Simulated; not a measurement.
What PBE and B2PLYP cost for Hg2O2

Hg2O2 has 4 atoms, and is taken here as neutral and with spin multiplicity 1. A run at the B2PLYP/def2-TZVP level (148 basis functions) took 1.2 s, on 4 threads of an AMD EPYC 9R45 (Zen 5), building on an earlier run. Every run below took under ten seconds.

Neighbour distances: Hg–O 2.24 Å, O–O 1.59 Å. Single points, run with an electronic-structure code. Settings: def2-TZVP (148 functions); no search from other starts; core potential; started from an earlier run. Each one ran with 4 threads of an AMD EPYC 9R45 (Zen 5).

Method      Energy (hartree)  HOMO–LUMO gap (eV)  Wall time  Notes
PBE-D4      −457.24235        –                   0.85 s
revPBE-D4   −457.44340        –                   1.2 s
r²SCAN-D4   −457.36445        –                   2.2 s
PBE0-D4     −457.12058        1.84                0.80 s
r²SCAN0-D4  −457.19291        2.00                1.2 s
ωB97M-V     −457.05682        5.01                2.8 s
B2PLYP      −456.82306        –                   1.2 s      2 frozen orbitals

No ratio to PBE-D4 is drawn for the higher levels, because of a start from an earlier run.

The B2PLYP run was launched with:
    dft run in.yaml --threads 4 --pin off --events-out ev --progress --plain --max-ram 3916MiB

Each time is the wall time of a single run on a host shared with other jobs, which makes it rough. The times of the program are those of a development build of December 2026. The results hold for the settings shown, and need not be converged.
